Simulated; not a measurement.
# TaSi17N24: results and run times by method

The system is a supercell of composition TaSi17N24 with a charge of −1 per cell. A run at the HSE06 level (42 atoms, 1×1×1 shifted k mesh) finished in 47 s, on 7 threads of an Arm Neoverse V2. Every run below took under a minute.

Starting cell: 42 atoms, edges of 7.625, 7.625 and 8.731 Å, angles of 90°, 90° and 120°, 10.47 Å³ per atom. Relaxation of the atoms, computed with an electronic-structure code. Further output: populations. Settings: plane waves to 420 eV with PAW; a 1×1×1 shifted k mesh; no spin polarisation; symmetry off. PBEsol took 27 s on 7 threads of an Arm Neoverse V2. Result: gap 0.87 eV.

Cell: 42 atoms, edges of 7.625, 7.625 and 8.731 Å, angles of 90°, 90° and 120°, 10.47 Å³ per atom. Its atoms' positions may differ from those above. Single point with forces, populations and analysis of states, run with an electronic-structure code. Settings: plane waves to 420 eV with PAW; a 1×1×1 shifted k mesh; no spin polarisation; symmetry off. HSE06 took 47 s on 7 threads of an Arm Neoverse V2. Result: gap 2.01 eV, largest force 0.477 eV/Å.

At one k point in this cell, the results of HSE06 may be off.

The HSE06 run was launched with `dft run in.yaml --threads 7 --pin off --max-ram 13300MiB --runs-dir r --events-out ev --progress --plain`.

Each time is the wall time of a single run on a shared host, where other jobs can slow it. The program was a development build of December 2026, and later builds may differ in speed. Gaps lie between the cell's highest filled and lowest empty level on the k mesh. The 1×1×1 mesh is coarse, and a denser one would cost more. The results hold for the settings shown, and need not be converged.
